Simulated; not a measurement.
# What PBEsol and HSE06 cost for In31P33

The system is a supercell of composition In31P33 with a charge of +3 per cell. A run at the HSE06 level (64 atoms, 1×1×1 shifted k mesh) took 63 s, on one NVIDIA GB200 GPU and 8 threads of an Arm Neoverse V2. Every run below took under five minutes.

Cell: 64 atoms, edges of 11.756 Å, angles of 90°, 25.39 Å³ per atom. Single point with forces, populations and analysis of states, computed with an electronic-structure code. Settings: plane waves to 420 eV with PAW; a 1×1×1 shifted k mesh; spin-polarised; symmetry off. HSE06 took 63 s on one NVIDIA GB200 GPU and 8 threads of an Arm Neoverse V2. Result: largest force 0.118 eV/Å.

At one k point in this cell, the results of HSE06 may be off.

Starting cell: 64 atoms, edges of 11.756 Å, angles of 90°, 25.39 Å³ per atom. Its atoms' positions may differ from those above. Relaxation of the atoms, run with an electronic-structure code. Further output: populations. Settings: plane waves to 420 eV with PAW; a 1×1×1 shifted k mesh; spin-polarised; symmetry off. PBEsol took 6.2 s on one NVIDIA GB200 GPU and 8 threads of an Arm Neoverse V2. Result: no gap, net moment 0.69 μB.

The HSE06 run was launched with `dft run in.yaml --threads 8 --pin off --max-ram 118750MiB --runs-dir r --events-out ev --progress --plain --backend cuda --devices 0, --max-vram 170GiB`.

Times are wall-clock times, each measured once on a shared host, where other jobs can slow it. Other jobs may have used the GPU too. The times of the program are those of a development build of December 2026. With spin, its times can include a search for a lower state. The 1×1×1 mesh is coarse, and a denser one would cost more. The results hold for the settings shown, and need not be converged.
